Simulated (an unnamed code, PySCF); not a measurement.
# How long does PBE0 take for C3H10S2Si2?

C3H10S2Si2 (SMILES CSC=C[SiH2]S[SiH3]) has 17 atoms, and is taken here as neutral and with spin multiplicity 1. An NMR calculation at the PBE0/pcSseg-1 level (197 basis functions) finished in 48 s in PySCF, on 1 thread of an Arm Neoverse V1.

Neighbour distances include: Si–S 2.14 to 2.16 Å, C–S 1.75 to 1.82 Å, Si–C 1.87 Å, C–C 1.33 Å. Single points, run with the unnamed code. Hardware for each run: 4 threads of an Arm Neoverse V1.

| Method | Basis | Energy (hartree) | Notes |
| --- | --- | --- | --- |
| r²SCAN-D4 | def2-SVP (164 functions) | −1495.03259 | no search from other starts |
| HF | STO-3G (61 functions) | −1475.62638 |  |

Another geometry was used too. Neighbour distances include: Si–S 2.14 to 2.16 Å, C–S 1.74 to 1.82 Å, Si–C 1.86 Å, C–C 1.33 Å. NMR calculation with field gradients and fields on a grid, computed with PySCF 2.14.0 (with in-house routines). Settings: pcSseg-1 (197 functions); density fitting. PBE0 took 48 s on 1 thread of an Arm Neoverse V1. Result: mean C shielding 87.7 ppm, mean H shielding 27.32 ppm, HOMO–LUMO gap 5.94 eV.

The r²SCAN-D4/def2-SVP run was launched with `dft run input.yaml --threads 4 --pin off --max-ram 7830MiB --events-out events.jsonl --progress --plain --runs-dir runs`.

Each time is the wall time of a single run on a host shared with other jobs, which makes it rough. Results belong to these settings; their convergence is not shown here.
